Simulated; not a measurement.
# C3H6N2SSi at 3 levels of theory: results, times and hardware

C3H6N2SSi (SMILES [SiH3]c1cnn(S)c1) has 13 atoms, and is taken here as neutral and with spin multiplicity 1. A run at the CCSD(T)/def2-SVP level (136 basis functions) finished in 12 s, on 2 threads of an Intel Xeon 6975P-C (Granite Rapids).

Neighbour distances include: N–S 1.72 Å, Si–C 1.86 Å, N–N 1.35 Å, C–N 1.33 to 1.37 Å. Single points, computed with an electronic-structure code. Each run used 2 threads of an Intel Xeon 6975P-C (Granite Rapids).

| Method | Basis | Energy (hartree) | Correlation energy (hartree) | Wall time | Notes |
| --- | --- | --- | --- | --- | --- |
| MP2 | def2-TZVPP (323 functions) | −913.68895 | −1.17914 | 9.0 s | 15 frozen orbitals |
| CCSD(T) | def2-SVP (136 functions) | −913.05778 | −1.04405 | 12 s | 15 frozen orbitals |

No ratio is drawn from the two times, since the runs differ in settings.

Another geometry was used too. Neighbour distances include: N–S 1.71 Å, Si–C 1.87 Å, N–N 1.33 Å, C–N 1.32 to 1.35 Å. Single point, run with an electronic-structure code. Settings: def2-SVP (136 functions); no search from other starts. r²SCAN-D4 took 1.6 s on 2 threads of an Intel Xeon 6975P-C (Granite Rapids). Result: energy −914.50025 hartree, HOMO–LUMO gap 4.37 eV.

The CCSD(T)/def2-SVP run was launched with `dft run input.yaml --threads 2 --pin off --max-ram 5220MiB --events-out events.jsonl --progress --plain --runs-dir runs`.

Times are wall-clock times, each measured once on a shared host, where other jobs can slow it. The times of the program are those of a development build of December 2026. Unless noted, its times include a search for a lower state from other starts. The results hold for the settings shown, and need not be converged.
